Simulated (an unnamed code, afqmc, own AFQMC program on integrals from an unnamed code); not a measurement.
# How long does CCSDT(Q) take for CHBGe?

CHBGe has 4 atoms, and is taken here with a charge of +1 and with spin multiplicity 2. A run at the CCSDT(Q)/cc-pVTZ level (117 basis functions) needed 57 s in the unnamed code, on one NVIDIA H100 GPU and 2 threads of an AMD EPYC 7R13 (Zen 3).

Neighbour distances: B–Ge 1.91 Å, B–C 1.34 Å, C–H 1.07 Å. Single points, computed with the unnamed code.

| Method | Basis | Energy (hartree) | Correlation energy (hartree) | Wall time | Hardware | Notes |
| --- | --- | --- | --- | --- | --- | --- |
| BLYP | cc-pVTZ (117 functions) | −2140.20938 | – | 11 s | 1 × NVIDIA H100 + 2 threads, AMD EPYC 7R13 (Zen 3) | unrestricted |
| PBE | cc-pVTZ (117 functions) | −2139.75117 | – | 23 s | 1 × NVIDIA H100 + 2 threads, AMD EPYC 7R13 (Zen 3) | unrestricted |
| r²SCAN | cc-pVTZ (117 functions) | −2140.10055 | – | 14 s | 1 × NVIDIA H100 + 2 threads, AMD EPYC 7R13 (Zen 3) | unrestricted |
| HF | cc-pVTZ (117 functions) | −2138.15574 | – | 30 s | 1 thread, AMD EPYC 7R13 (Zen 3) | unrestricted |
| B3LYP | cc-pVTZ (117 functions) | −2140.21152 | – | 7.0 s | 1 × NVIDIA H100 + 2 threads, AMD EPYC 7R13 (Zen 3) | unrestricted |
| PBE0 | cc-pVTZ (117 functions) | −2139.80566 | – | 7.5 s | 1 × NVIDIA H100 + 2 threads, AMD EPYC 7R13 (Zen 3) | unrestricted |
| ωB97M-V | cc-pVTZ (117 functions) | −2140.01742 | – | 11 s | 1 × NVIDIA H100 + 2 threads, AMD EPYC 7R13 (Zen 3) | unrestricted |
| B2PLYP | cc-pVTZ (117 functions) | −2139.68506 | – | 5.5 s | 1 × NVIDIA H100 + 2 threads, AMD EPYC 7R13 (Zen 3) | 16 frozen orbitals; unrestricted |
| MP2 | STO-3G (29 functions) | −2113.83910 | −0.09100 | 4.2 s | 1 thread, Arm Neoverse V2 | 11 frozen orbitals; unrestricted; also forces |
| RPA@PBE | cc-pVTZ (117 functions) | −2138.62175 | −0.51789 | 7.0 s | 1 × NVIDIA H100 + 2 threads, AMD EPYC 7R13 (Zen 3) | 16 frozen orbitals; unrestricted |
| MRCISD+Q(9,9) | cc-pVDZ (60 functions) | −2138.33356 | – | 65 s | 1 thread, Arm Neoverse V2 | frozen core; restricted open-shell |
| CCSD(T) | cc-pVTZ (117 functions) | −2138.46640 | −0.32589 | 46 s | 1 × NVIDIA H100 + 2 threads, AMD EPYC 7R13 (Zen 3) | 16 frozen orbitals; restricted open-shell |
| CCSDT(Q) | cc-pVTZ (117 functions) | −2138.46942 | −0.32891 | 57 s | 1 × NVIDIA H100 + 2 threads, AMD EPYC 7R13 (Zen 3) | 16 frozen orbitals; restricted open-shell |

No ratio to PBE/cc-pVTZ is drawn for the higher levels, because of different hardware or settings or searches for a lower state. ⟨S²⟩ of the unrestricted determinant reaches 1.49, against 0.75 for a pure spin state. CCSDT(Q)/cc-pVTZ lies 3.02 millihartree below CCSD(T)/cc-pVTZ.

The geometry is the same as above. Single point, run with afqmc (an in-house AFQMC program). Settings: cc-pVDZ (60 functions); unrestricted; 11 correlated electrons; integrals made beforehand. AFQMC/HF (phaseless, with the HF trial state; statistical error 1.74 millihartree) result: energy −2138.32623 hartree.

The CCSDT(Q)/cc-pVTZ run was launched with `dft run in.yaml --threads 2 --pin off --events-out ev --progress --plain --max-ram 24576MiB --backend cuda --devices 0, --max-vram 18GiB`.

Times are wall-clock times, each measured once on a shared host, where other jobs can slow it. Other jobs may have used the GPU too. The unnamed code was a development build of December 2026, and later builds may differ in speed. Unless noted, its times include a search for a lower state from other starts. The results hold for the settings shown, and need not be converged.
